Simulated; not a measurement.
Timings for K7YTa8O24: r²SCAN and HSE06

The system is a supercell of composition K7YTa8O24 with a charge of +1 per cell. A run at the HSE06 level (40 atoms, 1×1×1 shifted k mesh) needed 12 s, on one NVIDIA GB200 GPU and 8 threads of an Arm Neoverse V2. Every run below took under a minute.

Cell: 40 atoms, edges of 7.971 Å, angles of 90°, 12.66 Å³ per atom. Single points with forces, populations and analysis of states, computed with an electronic-structure code. Settings: a 1×1×1 shifted k mesh; spin-polarised; symmetry off. Hardware for each run: one NVIDIA GB200 GPU and 8 threads of an Arm Neoverse V2.

Method  Basis        Gap (eV)  Largest force (eV/Å)  Net moment (μB)  Wall time
r²SCAN  PAW, 500 eV  0.25      0.185                 1.00             4.1 s
HSE06   PAW, 420 eV  0.68      0.292                 1.00             12 s

No cost ratio is given, since the runs differ in settings. At one k point in this cell, the results of HSE06 may be off.

The HSE06 run was launched with:
    dft run in.yaml --threads 8 --pin off --max-ram 118750MiB --runs-dir r --events-out ev --progress --plain --backend cuda --devices 0, --max-vram 170GiB

Times are wall-clock times, each measured once on a shared host, where other jobs can slow it. Other jobs may have used the GPU too. The times of the program are those of a development build of December 2026. With spin, its times can include a search for a lower state. Gaps lie between the cell's highest filled and lowest empty level on the k mesh. The 1×1×1 mesh is coarse, and a denser one would cost more. Results belong to these settings; their convergence is not shown here.
